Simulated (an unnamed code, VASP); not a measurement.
# Timings for PdSb2S4: PBEsol and r²SCAN

The system is a crystal of composition PdSb2S4. A relaxation of cell and atoms at the r²SCAN+rVV10 level (7 atoms, 8×8×8 k mesh) needed 6.2 min in the unnamed code, on 4 threads of an AMD EPYC (Zen 3).

Starting cell: 7 atoms, space group I4/mmm, edges of 7.513 Å, angles of 144.1°, 144.1° and 51.6°, 20.67 Å³ per atom. Relaxation of cell and atoms, run with the unnamed code. Further output: fields on a grid. Settings: plane waves to 500 eV with PAW; an 8×8×8 k mesh; no spin polarisation. r²SCAN+rVV10 took 6.2 min on 4 threads of an AMD EPYC (Zen 3). Result: relaxed volume 21.22 Å³/atom, no gap.

Another cell: 7 atoms, space group I4/mmm, edges of 5.759 Å, angles of 111.4°, 111.4° and 105.6°, 20.94 Å³ per atom. Single point with forces, stress and fields on a grid, run with VASP 6.6.1. Settings: plane waves to 500 eV with PAW (Pd, S, Sb); a 6×6×6 k mesh; no spin polarisation; PBEsol. Result: no gap, pressure −0.2 GPa, largest force 0.011 eV/Å.

The r²SCAN+rVV10 run was launched with `dft run input.yaml --threads 4 --pin off --max-ram 4608MiB --backend cpu --events-out ev --progress --plain --runs-dir out`.

Each time is the wall time of a single run on a host shared with other jobs, which makes it rough. The times of the unnamed code are those of a development build of December 2026. The results hold for the settings shown, and need not be converged.
